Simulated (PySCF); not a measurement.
# C2H11GeNOSi at 2 levels of theory: results, times and hardware

C2H11GeNOSi (SMILES CC[O][GeH2][NH][SiH3]) has 17 atoms, and is taken here as neutral and with spin multiplicity 1. An NMR calculation at the PBE0/pcSseg-1 level (188 basis functions) took 35 s in PySCF, on 1 thread of an Arm Neoverse V1. Every run below took under a minute.

Neighbour distances include: Ge–O 1.78 Å, Ge–N 1.83 Å, Si–N 1.74 Å, C–O 1.41 Å. NMR calculations, run with PySCF 2.14.0 (with in-house routines). Settings: pcSseg-1 (188 functions); density fitting. Each one ran with 1 thread of an Arm Neoverse V1.

| Method | Mean C shielding (ppm) | Mean H shielding (ppm) | HOMO–LUMO gap (eV) | Wall time | Notes |
| --- | --- | --- | --- | --- | --- |
| B97-2 | 143.2 | 28.16 | 7.56 | 26 s |  |
| PBE0 | 143.9 | 28.01 | 7.80 | 35 s | also field gradients |

No ratio is drawn from the two times, since the runs differ in settings.

Times are wall-clock times, each measured once on a host shared with other jobs, which makes it rough. Results belong to these settings; their convergence is not shown here.
